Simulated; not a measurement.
# The cost of calculations on B4Si3

The system is a crystal of composition B4Si3. A run at the r²SCAN level (14 atoms, 6×6×10 k mesh) needed 40 s, on 1 thread of an Intel Xeon Platinum 8488C (Sapphire Rapids). Every run below took under five minutes.

Cell: 14 atoms, space group P6_3/m, edges of 7.819, 7.819 and 3.411 Å, angles of 90°, 90° and 120°, 12.90 Å³ per atom. Single points with forces and stress, computed with an electronic-structure code. Settings: a 6×6×10 k mesh; no spin polarisation. Hardware for each run: 1 thread of an Intel Xeon Platinum 8488C (Sapphire Rapids).

| Method | Basis | Gap (eV) | Pressure (GPa) | Largest force (eV/Å) | Wall time | Notes |
| --- | --- | --- | --- | --- | --- | --- |
| PBE | PAW, 420 eV | none | 0.0 | 0.001 | 2.0 min | also bands on a path, DOS, populations and fields on a grid |
| r²SCAN | PAW, 500 eV | none | −1.9 | 0.134 | 40 s |  |

No cost ratio is given, since the runs differ in settings.

The r²SCAN run was launched with `dft run input.yaml --threads 1 --pin off --max-ram 2560MiB --backend cpu --events-out ev --progress --plain --runs-dir out`.

Each time is the wall time of a single run on a shared host, where other jobs can slow it. The times of the program are those of a development build of December 2026. Results belong to these settings; their convergence is not shown here.
